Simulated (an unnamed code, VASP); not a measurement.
# Cu2PbH4: results and run times by method

The system is a crystal of composition Cu2PbH4. A relaxation of cell and atoms at the r²SCAN+rVV10 level (7 atoms, 6×6×6 k mesh) took 39 s in the unnamed code, on 4 threads of an Arm Neoverse V1.

Starting cell: 7 atoms, space group I4/mmm, edges of 4.440 Å, angles of 106.4°, 106.4° and 115.9°, 9.54 Å³ per atom. Relaxation of cell and atoms, computed with the unnamed code. Settings: plane waves to 500 eV with PAW; a 6×6×6 k mesh; no spin polarisation. r²SCAN+rVV10 took 39 s on 4 threads of an Arm Neoverse V1. Result: relaxed volume 10.11 Å³/atom, no gap.

The cell is the same as at the start above. Single point with forces, stress and fields on a grid, computed with VASP 6.6.1. Settings: plane waves to 600 eV with PAW (Cu, H, Pb_d); a 6×6×6 k mesh; no spin polarisation; PBEsol. Result: no gap, pressure 0.1 GPa.

The r²SCAN+rVV10 run was launched with `dft run input.yaml --threads 4 --pin off --max-ram 4608MiB --backend cpu --events-out ev --progress --plain --runs-dir out`.

Times are wall-clock times, each measured once on a shared host, where other jobs can slow it. The unnamed code was a development build of December 2026, and later builds may differ in speed. The results hold for the settings shown, and need not be converged.
